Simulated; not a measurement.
# C3H6AlFSi at 11 levels of theory: results, times and hardware

C3H6AlFSi (SMILES C=[C]1[Al]([CH3])[SiH]1F) has 12 atoms, and is taken here as neutral and with spin multiplicity 1. A run at the CCSD(T)/def2-TZVPP level (292 basis functions) took 4.6 min, on 4 threads of an Intel Xeon 6975P-C (Granite Rapids). Every run below took under five minutes.

Neighbour distances include: Al–Si 2.34 Å, Si–F 1.61 Å, Si–C 1.83 Å, Al–C 1.95 to 1.96 Å. Single points, run with an electronic-structure code. Each run used 4 threads of an Intel Xeon 6975P-C (Granite Rapids).

| Method | Basis | Energy (hartree) | Correlation energy (hartree) | HOMO–LUMO gap (eV) | Dipole (D) | Wall time | Notes |
| --- | --- | --- | --- | --- | --- | --- | --- |
| LDA | def2-TZVPP (292 functions) | −745.84943 | – | 2.91 | – | 1.5 s |  |
| revPBE-D4 | def2-TZVPP (292 functions) | −749.64487 | – | 3.01 | – | 2.1 s |  |
| B97M-V | def2-TZVPP (292 functions) | −749.63754 | – | 3.33 | – | 6.5 s |  |
| r²SCAN-D4 | def2-TZVPP (292 functions) | −749.63533 | – | 3.33 | 3.21 | 4.3 s | also forces |
| HSE06-D4 | def2-TZVPP (292 functions) | −749.30350 | – | 3.96 | – | 3.9 s |  |
| PBE0-D4 | def2-TZVPP (292 functions) | −749.32733 | – | 4.71 | – | 3.6 s |  |
| r²SCANh-D4 | def2-TZVPP (292 functions) | −749.61986 | – | 3.96 | – | 4.0 s |  |
| PBE-QIDH | def2-TZVPP (292 functions) | −749.11082 | – | – | – | 7.0 s | 14 frozen orbitals |
| MP2 | def2-QZVPP (548 functions) | −748.50899 | −1.00533 | – | – | 30 s | 14 frozen orbitals |
| RPA@PBE | def2-TZVPP (292 functions) | −748.94844 | −1.54516 | – | – | 6.0 s | 14 frozen orbitals |
| CCSD(T) | def2-TZVPP (292 functions) | −748.49864 | −1.02065 | – | – | 4.6 min | 14 frozen orbitals |

At the same numerical settings on the same kind of machine, PBE-QIDH/def2-TZVPP took about 4.8 times as long as LDA/def2-TZVPP, RPA@PBE/def2-TZVPP about 4.1 times and CCSD(T)/def2-TZVPP about 190 times. No ratio to LDA/def2-TZVPP is drawn for r²SCAN-D4/def2-TZVPP or MP2/def2-QZVPP, since the runs differ in settings.

The CCSD(T)/def2-TZVPP run was launched with `dft run in.yaml --threads 4 --pin off --events-out ev --progress --plain --max-ram 10444MiB`.

Times are wall-clock times, each measured once on a shared host, where other jobs can slow it. The program was a development build of December 2026, and later builds may differ in speed. Unless noted, its times include a search for a lower state from other starts. The results hold for the settings shown, and need not be converged.
